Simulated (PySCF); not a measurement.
# C6H10Cl2 at 3 levels of theory: results, times and hardware

C6H10Cl2 (SMILES ClC1CCC(Cl)CC1) has 18 atoms, and is taken here as neutral and with spin multiplicity 1. An NMR calculation at the PBE0/pcSseg-1 level (200 basis functions) finished in 22 s in PySCF, on 1 thread of an AMD EPYC 9R45 (Zen 5). Every run below took under a minute.

Neighbour distances: C–Cl 1.79 to 1.80 Å, C–C 1.52 to 1.53 Å, C–H 1.09 Å. NMR calculations, computed with PySCF 2.14.0 (with in-house routines). Settings: pcSseg-1 (200 functions); density fitting. Each one ran with 1 thread of an AMD EPYC 9R45 (Zen 5).

| Method | Mean C shielding (ppm) | Mean H shielding (ppm) | HOMO–LUMO gap (eV) | Wall time | Notes |
| --- | --- | --- | --- | --- | --- |
| BP86 | 134.5 | 29.24 | 6.54 | 32 s | also field gradients |
| BHandHLYP | 142.3 | 29.61 | 11.07 | 20 s |  |
| PBE0 | 141.9 | 29.36 | 8.94 | 22 s | also field gradients |

No ratio to BP86 is drawn for BHandHLYP or PBE0, since the runs differ in settings.

Times are wall-clock times, each measured once on a shared host, where other jobs can slow it. Results belong to these settings; their convergence is not shown here.
